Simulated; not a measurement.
What HF and r²SCAN cost for BSi2H2OCl

BSi2H2OCl (SMILES [O+]#[Si][BH-]=[SiH]Cl) has 7 atoms, and is taken here as neutral and with spin multiplicity 1. A run at the r²SCAN-D4/def2-SVP level (92 basis functions) needed 3.0 s, on 1 thread of an Arm Neoverse V1.

Neighbour distances include: Si–Cl 2.06 Å, Si–O 1.51 Å, B–Si 1.86 Å, Si–H 1.47 Å. Single points, run with an electronic-structure code. Each one ran with 1 thread of an Arm Neoverse V1.

Method     Basis                    Energy (hartree)  Wall time  Notes
r²SCAN-D4  def2-SVP (92 functions)  −1139.91135       3.0 s      no search from other starts
HF         STO-3G (39 functions)    −1125.04576       0.26 s

No ratio is drawn from the two times, since the runs differ in settings.

The r²SCAN-D4/def2-SVP run was launched with:
    dft run input.yaml --threads 1 --pin off --max-ram 2610MiB --events-out events.jsonl --progress --plain --runs-dir runs

Each time is the wall time of a single run on a shared host, where other jobs can slow it. The program was a development build of December 2026, and later builds may differ in speed. Unless noted, its times include a search for a lower state from other starts. The results hold for the settings shown, and need not be converged.
